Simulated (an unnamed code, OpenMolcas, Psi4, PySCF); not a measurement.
How long does CCSD(T) take for CH3FSi?

CH3FSi (SMILES C[Si]F) has 6 atoms, and is taken here as neutral and with spin multiplicity 1. A run at the CCSD(T)/def2-QZVPP level (274 basis functions) finished in 2.0 min in the unnamed code, on 4 threads of an Arm Neoverse N1.

Neighbour distances: Si–F 1.62 Å, Si–C 1.89 Å, C–H 1.09 to 1.10 Å. Single points, run with the unnamed code. Each run used 4 threads of an Arm Neoverse N1.

Method     Basis                       Energy (hartree)  Correlation energy (hartree)  HOMO–LUMO gap (eV)  Dipole (D)  Wall time  Notes
LDA        def2-TZVPP (146 functions)  −427.15965        –                             2.46                –           0.70 s
BLYP-D4    def2-TZVPP (146 functions)  −429.31715        –                             2.55                –           1.1 s
B97M-V     def2-TZVPP (146 functions)  −429.22624        –                             2.98                –           4.4 s
r²SCAN-D4  def2-TZVPP (146 functions)  −429.23881        –                             2.85                1.57        2.6 s      also forces
BHLYP-D4   def2-TZVPP (146 functions)  −429.27945        –                             6.44                –           1.3 s
HSE06-D4   def2-TZVPP (146 functions)  −429.05508        –                             3.71                –           1.4 s
PBE0-D4    def2-TZVPP (146 functions)  −429.06832        –                             4.49                –           1.2 s
PBE-QIDH   def2-TZVPP (146 functions)  −428.96116        –                             –                   –           2.5 s      7 frozen orbitals
RPA@PBE    def2-TZVPP (146 functions)  −428.90733        −0.86667                      –                   –           2.0 s      7 frozen orbitals
CCSD(T)    def2-TZVPP (146 functions)  −428.65221        −0.57465                      –                   –           11 s       7 frozen orbitals
CCSD(T)    def2-QZVPP (274 functions)  −428.70884        −0.61533                      –                   –           2.0 min    7 frozen orbitals

On like hardware and at like settings, PBE-QIDH/def2-TZVPP took about 2.2 times as long as BLYP-D4/def2-TZVPP, RPA@PBE/def2-TZVPP about 1.9 times and CCSD(T)/def2-TZVPP about 9.6 times. No ratio to BLYP-D4/def2-TZVPP is drawn for r²SCAN-D4/def2-TZVPP or CCSD(T)/def2-QZVPP, since the runs differ in settings.

Another geometry was used too. Neighbour distances: Si–F 1.65 Å, Si–C 1.91 Å, C–H 1.09 Å. Single points, computed with OpenMolcas 26.06. Each run used 1 thread of an Intel Xeon Platinum 8259CL (Cascade Lake).

Method   Basis                   Energy (hartree)  Correlation energy (hartree)  HOMO–LUMO gap (eV)  Dipole (D)  Notes
PBE      6-31G* (52 functions)   −428.92986        –                             2.51                1.42        also forces
TPSS     6-31G (37 functions)    −429.21752        –                             2.58                1.74        also forces
HF       cc-pVDZ (61 functions)  −428.00230        –                             10.35               1.81        also forces
B3LYP    6-31G* (52 functions)   −429.25622        –                             4.12                1.44        also forces
MP2      6-31G** (61 functions)  −428.38036        −0.39321                      –                   –           7 frozen orbitals
CCSD(T)  cc-pVDZ (61 functions)  −428.45839        −0.45609                      –                   –           7 frozen orbitals

With matching settings and hardware, B3LYP/6-31G* took about as long as PBE/6-31G*. No ratio to PBE/6-31G* is drawn for TPSS/6-31G, MP2/6-31G** or CCSD(T)/cc-pVDZ, since the runs differ in settings.

Neighbour distances: Si–F 1.62 Å, Si–C 1.89 Å, C–H 1.09 to 1.10 Å. Single points, computed with PySCF 2.14.0. Settings: def2-TZVPP (146 functions). Hardware for each run: 1 thread of an Arm Neoverse V2.

Method     Energy (hartree)  Correlation energy (hartree)  HOMO–LUMO gap (eV)  Dipole (D)  Notes
PBE-D4     −429.03741        –                             2.53                1.50
r²SCAN-D4  −429.23881        –                             2.85                1.57
B3LYP-D4   −429.36706        –                             4.12                1.52
B2PLYP     −429.12654        –                             –                   –           7 frozen orbitals
CCSD(T)    −428.65221        −0.57464                      –                   –           7 frozen orbitals

No ratio to PBE-D4 is drawn for the higher levels, since the runs differ in settings.

Neighbour distances: Si–F 1.62 Å, Si–C 1.89 Å, C–H 1.09 to 1.10 Å. Single points, run with Psi4 1.11. Settings: density fitting. Each one ran with 2 threads of an AMD EPYC 7R43 (Zen 3).

Method     Basis                       Energy (hartree)  Correlation energy (hartree)  HOMO–LUMO gap (eV)  Dipole (D)  Notes
PBE-D4     def2-TZVPP (146 functions)  −429.03749        –                             2.53                1.50
r²SCAN-D4  def2-TZVPP (146 functions)  −429.23887        –                             2.86                1.57
ωB97M-V    def2-TZVPP (146 functions)  −429.27203        –                             8.65                1.48
MP2        def2-QZVPP (274 functions)  −428.66553        −0.57210                      –                   –           7 frozen orbitals; density fitting for correlation
CCSD(T)    def2-TZVPP (146 functions)  −428.65259        −0.57508                      –                   –           7 frozen orbitals; density fitting for correlation

No ratio to PBE-D4/def2-TZVPP is drawn for the higher levels, since the runs differ in settings.

The CCSD(T)/def2-QZVPP run was launched with:
    dft run in.yaml --threads 4 --pin off --events-out ev --progress --plain --max-ram 10444MiB

Times are wall-clock times, each measured once on a host shared with other jobs, which makes it rough. The unnamed code was a development build of December 2026, and later builds may differ in speed. Unless noted, its times include a search for a lower state from other starts. Results belong to these settings; their convergence is not shown here.
